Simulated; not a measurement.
# What r²SCAN and CCSD(T) cost for C3H9GaGeO

C3H9GaGeO has 15 atoms, and is taken here as neutral and with spin multiplicity 1. A run at the CCSD(T)/def2-SVP level (165 basis functions) took 3.7 min, on 2 threads of an Intel Xeon at 2.5 GHz (Skylake/Cascade Lake).

Neighbour distances include: Ga–Ge 2.44 Å, Ga–O 1.85 Å, Ga–C 1.97 Å, C–O 1.35 Å. Single points, computed with an electronic-structure code. Each one ran with 2 threads of an Intel Xeon at 2.5 GHz (Skylake/Cascade Lake).
- MP2 (def2-TZVPP, 346 functions; 22 frozen orbitals): 57 s; energy −4193.63592 hartree, correlation energy −1.23041 hartree
- CCSD(T) (def2-SVP, 165 functions; 22 frozen orbitals): 3.7 min; energy −4192.79403 hartree, correlation energy −1.12385 hartree

No ratio is drawn from the two times, since the runs differ in settings.

Another geometry was used too. Neighbour distances include: Ga–Ge 2.44 Å, Ga–O 1.77 Å, Ga–C 2.06 Å, C–O 1.35 Å. Single point, computed with an electronic-structure code. Settings: def2-SVP (165 functions); no search from other starts. r²SCAN-D4 took 8.1 s on 2 threads of an Intel Xeon at 2.5 GHz (Skylake/Cascade Lake). Result: energy −4196.03798 hartree, HOMO–LUMO gap 3.60 eV.

The CCSD(T)/def2-SVP run was launched with `dft run input.yaml --threads 2 --pin off --max-ram 5220MiB --events-out events.jsonl --progress --plain --runs-dir runs`.

Each time is the wall time of a single run on a host shared with other jobs, which makes it rough. The times of the program are those of a development build of December 2026. Unless noted, its times include a search for a lower state from other starts. The results hold for the settings shown, and need not be converged.
